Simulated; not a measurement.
What PBE and CCSD(T) cost for CH3AlBCl

CH3AlBCl has 7 atoms, and is taken here as neutral and with spin multiplicity 1. A run at the CCSD(T)/def2-TZVPP level (188 basis functions) took 30 s, on 2 threads of an Arm Neoverse V2. Every run below took under a minute.

Neighbour distances include: Al–Cl 2.11 Å, Al–C 1.92 Å, B–C 1.36 Å, Al–H 1.57 Å. Single points, computed with an electronic-structure code. Settings: def2-TZVPP (188 functions). Each run used 2 threads of an Arm Neoverse V2.

Method     Energy (hartree)  Correlation energy (hartree)  HOMO–LUMO gap (eV)  Wall time  Notes
PBE-D4     −767.03449        –                             –                   1.8 s
r²SCAN-D4  −767.35877        –                             –                   3.8 s
B3LYP-D4   −767.51189        –                             –                   2.3 s
PBE0-D4    −767.10579        –                             6.19                2.4 s
ωB97M-V    −767.38690        –                             –                   7.5 s
CCSD(T)    −766.37229        −0.58183                      –                   30 s       12 frozen orbitals

At the same numerical settings on the same kind of machine, r²SCAN-D4 took about 2.1 times as long as PBE-D4, ωB97M-V about 4.3 times and CCSD(T) about 17 times.

The CCSD(T) run was launched with:
    dft run in.yaml --threads 2 --pin off --events-out ev --progress --plain --max-ram 4352MiB

Each time is the wall time of a single run on a host shared with other jobs, which makes it rough. The program was a development build of December 2026, and later builds may differ in speed. Unless noted, its times include a search for a lower state from other starts. The results hold for the settings shown, and need not be converged.
